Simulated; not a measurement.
# Timings for AlNH6O: PBE and PBE0

AlNH6O has 9 atoms, and is taken here as neutral and with spin multiplicity 1. A geometry optimisation at the PBE0-D4/def2-SVP level (76 basis functions) needed 17 s, on 2 threads of an Intel Xeon Platinum 8488C (Sapphire Rapids). Every run below took under a minute.

Neighbour distances at the start: Al–O 1.76 Å, Al–H 1.58 to 1.59 Å, O–H 0.96 Å, N–H 1.02 to 1.04 Å. No bond of normal length joins AlH3O and NH3, which come within 2.21 Å. Geometry optimisation, computed with an electronic-structure code. Settings: def2-SVP (76 functions). PBE0-D4 took 17 s on 2 threads of an Intel Xeon Platinum 8488C (Sapphire Rapids). Result: energy −375.64678 hartree, dipole 4.12 D.

Neighbour distances at the start: Al–O 1.77 Å, Al–H 1.60 Å, O–H 0.98 Å, N–H 1.02 to 1.04 Å. No bond of normal length joins AlH3O and NH3, which come within 2.21 Å. Geometry optimisation, computed with an electronic-structure code. Settings: 6-31G* (61 functions). PBE-D4 took 21 s on 1 thread of an Arm Neoverse V2. Result: energy −375.75865 hartree, dipole 4.60 D.

The PBE0-D4/def2-SVP run was launched with `dft run input.yaml --threads 2 --pin off --max-ram 3072MiB --backend cpu --events-out ev --progress --plain --runs-dir out`.

Each time is the wall time of a single run on a shared host, where other jobs can slow it. The program was a development build of December 2026, and later builds may differ in speed. Unless noted, its times include a search for a lower state from other starts. Results belong to these settings; their convergence is not shown here.
